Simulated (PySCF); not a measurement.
# How long does PBE0 take for C6H13As?

C6H13As (SMILES C=CCC[As](C)C) has 20 atoms, and is taken here as neutral and with spin multiplicity 1. An NMR calculation at the PBE0/pcSseg-1 level (208 basis functions) needed 91 s in PySCF, on 1 thread of an Arm Neoverse N1. Every run below took under five minutes.

Neighbour distances: C–As 1.97 to 1.98 Å, C–C 1.33 to 1.53 Å, C–H 1.09 to 1.10 Å. NMR calculations, run with PySCF 2.14.0 (with in-house routines). Settings: pcSseg-1 (208 functions); density fitting. Each run used 1 thread of an Arm Neoverse N1.
- PBE0 (also field gradients and fields on a grid): 91 s; mean C shielding 121.2 ppm, mean H shielding 29.06 ppm, HOMO–LUMO gap 6.81 eV
- WP04: 69 s; mean C shielding 109.5 ppm, mean H shielding 29.48 ppm, HOMO–LUMO gap 5.91 eV

No ratio is drawn from the two times, since the runs differ in settings.

Times are wall-clock times, each measured once on a shared host, where other jobs can slow it. The results hold for the settings shown, and need not be converged.
